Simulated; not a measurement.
# Timings for C3H9NS: BLYP, CCSD(T) and more

C3H9NS (SMILES CC(S)CN) has 14 atoms, and is taken here as neutral and with spin multiplicity 1. A run at the CCSD(T)/def2-TZVPP level (292 basis functions) needed 6.5 min, on 4 threads of an Arm Neoverse V1. Every run below took under ten minutes.

Neighbour distances include: C–S 1.82 Å, C–N 1.45 Å, C–C 1.52 Å, S–H 1.34 Å. Single points, computed with an electronic-structure code. Each one ran with 4 threads of an Arm Neoverse V1.

| Method | Basis | Energy (hartree) | Correlation energy (hartree) | HOMO–LUMO gap (eV) | Dipole (D) | Wall time | Notes |
| --- | --- | --- | --- | --- | --- | --- | --- |
| BLYP-D4 | def2-TZVPP (292 functions) | −572.68426 | – | 4.95 | – | 3.3 s |  |
| revPBE-D4 | def2-TZVPP (292 functions) | −572.66594 | – | 5.01 | – | 3.3 s |  |
| B97M-V | def2-TZVPP (292 functions) | −572.65216 | – | 5.63 | – | 14 s |  |
| r²SCAN-D4 | def2-TZVPP (292 functions) | −572.62767 | – | 5.62 | 2.05 | 7.5 s | also forces |
| CAM-B3LYP-D4 | def2-TZVPP (292 functions) | −572.68358 | – | 9.68 | – | 5.5 s |  |
| HSE06-D4 | def2-TZVPP (292 functions) | −572.40085 | – | 6.53 | – | 5.5 s |  |
| PBE0-D4 | def2-TZVPP (292 functions) | −572.41952 | – | 7.32 | – | 4.6 s |  |
| B2PLYP | def2-TZVPP (292 functions) | −572.47132 | – | – | – | 9.0 s | 9 frozen orbitals |
| MP2 | def2-QZVPP (568 functions) | −571.90783 | −0.98968 | – | – | 43 s | 9 frozen orbitals |
| RPA@PBE | def2-TZVPP (292 functions) | −572.38669 | −1.54022 | – | – | 9.5 s | 9 frozen orbitals |
| CCSD(T) | def2-TZVPP (292 functions) | −571.91938 | −1.02097 | – | – | 6.5 min | 9 frozen orbitals |

With matching settings and hardware, B2PLYP/def2-TZVPP took about 2.8 times as long as BLYP-D4/def2-TZVPP, RPA@PBE/def2-TZVPP about 2.9 times and CCSD(T)/def2-TZVPP about 120 times. No ratio to BLYP-D4/def2-TZVPP is drawn for r²SCAN-D4/def2-TZVPP or MP2/def2-QZVPP, since the runs differ in settings.

The CCSD(T)/def2-TZVPP run was launched with `dft run in.yaml --threads 4 --pin off --events-out ev --progress --plain --max-ram 10444MiB`.

Each time is the wall time of a single run on a host shared with other jobs, which makes it rough. The program was a development build of December 2026, and later builds may differ in speed. Unless noted, its times include a search for a lower state from other starts. The results hold for the settings shown, and need not be converged.
